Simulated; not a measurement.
# Timings for KLiSe: PBEsol and HSE06

The system is a crystal of composition KLiSe. A run at the HSE06 level (6 atoms, 4×4×2 k mesh) needed 40 s, on 4 threads of an Arm Neoverse N1. Every run below took under a minute.

Cell: 6 atoms, space group P4/nmm, edges of 4.495, 4.495 and 7.236 Å, angles of 90°, 24.37 Å³ per atom. Single points with forces and stress, run with an electronic-structure code. Settings: plane waves to 420 eV with PAW; no spin polarisation. Each run used 4 threads of an Arm Neoverse N1.
- PBEsol (4×4×4 mesh): 3.3 s; gap 2.49 eV, pressure −0.6 GPa, largest force 0.025 eV/Å
- HSE06 (4×4×2 mesh): 40 s; gap 3.53 eV, pressure 0.0 GPa, largest force 0.032 eV/Å

No ratio is drawn from the two times, since the runs differ in settings.

The HSE06 run was launched with `dft run input.yaml --threads 4 --pin off --max-ram 4608MiB --backend cpu --events-out ev --progress --plain --runs-dir out`.

Each time is the wall time of a single run on a host shared with other jobs, which makes it rough. The program was a development build of December 2026, and later builds may differ in speed. Gaps are read on the k mesh, which can miss the band edges. The results hold for the settings shown, and need not be converged.
